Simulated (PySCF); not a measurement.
# The cost of calculations on HClF

HClF (SMILES [FH+]Cl) has 3 atoms, and is taken here with a charge of +1 and with spin multiplicity 1. A run at the CCSD(T)/aug-cc-pVTZ level (119 basis functions) took 41 s in PySCF, on 1 thread of an Arm Neoverse V2. Every run below took under a minute.

Neighbour distances: Cl–F 1.79 Å, F–H 0.97 Å. Single points, run with PySCF 2.14.0 (with in-house routines).

| Method | Basis | Energy (hartree) | Correlation energy (hartree) | HOMO–LUMO gap (eV) | Wall time | Hardware | Notes |
| --- | --- | --- | --- | --- | --- | --- | --- |
| PBE-D3(BJ) | def2-TZVP (74 functions) | −559.92905 | – | 1.52 | 1.1 s | 1 thread, AMD EPYC 7B13 (Zen 3) | density fitting |
| r²SCAN-D3(BJ) | def2-TZVP (74 functions) | −560.12732 | – | 2.00 | 1.7 s | 1 thread, AMD EPYC 7B13 (Zen 3) | density fitting |
| HF | aug-cc-pVTZ (119 functions) | −559.09840 | – | 13.38 | 0.31 s | 1 thread, Arm Neoverse V2 | density fitting |
| B3LYP-D3(BJ) | def2-TZVP (74 functions) | −560.22218 | – | 3.88 | 0.54 s | 1 thread, AMD EPYC 7B13 (Zen 3) | density fitting |
| HSE06 | def2-TZVP (74 functions) | −559.98347 | – | 3.65 | 1.3 s | 1 thread, AMD EPYC 7B13 (Zen 3) | density fitting |
| PBE0-D3(BJ) | aug-cc-pVTZ (119 functions) | −559.96109 | – | 4.47 | 0.91 s | 1 thread, AMD EPYC 7B13 (Zen 3) | density fitting |
| MP2 | aug-cc-pVTZ (119 functions) | −559.54853 | −0.45005 | – | 2.2 s | 1 thread, Arm Neoverse V2 | 6 frozen orbitals |
| CCSD(T) | aug-cc-pVTZ (119 functions) | −559.58908 | −0.49059 | – | 41 s | 1 thread, Arm Neoverse V2 | 6 frozen orbitals |

No ratio to PBE-D3(BJ)/def2-TZVP is drawn for the higher levels, because of different hardware or settings or a very short run. MP2/aug-cc-pVTZ gives 92 % of the correlation energy of CCSD(T)/aug-cc-pVTZ.

Each time is the wall time of a single run on a shared host, where other jobs can slow it. The results hold for the settings shown, and need not be converged.
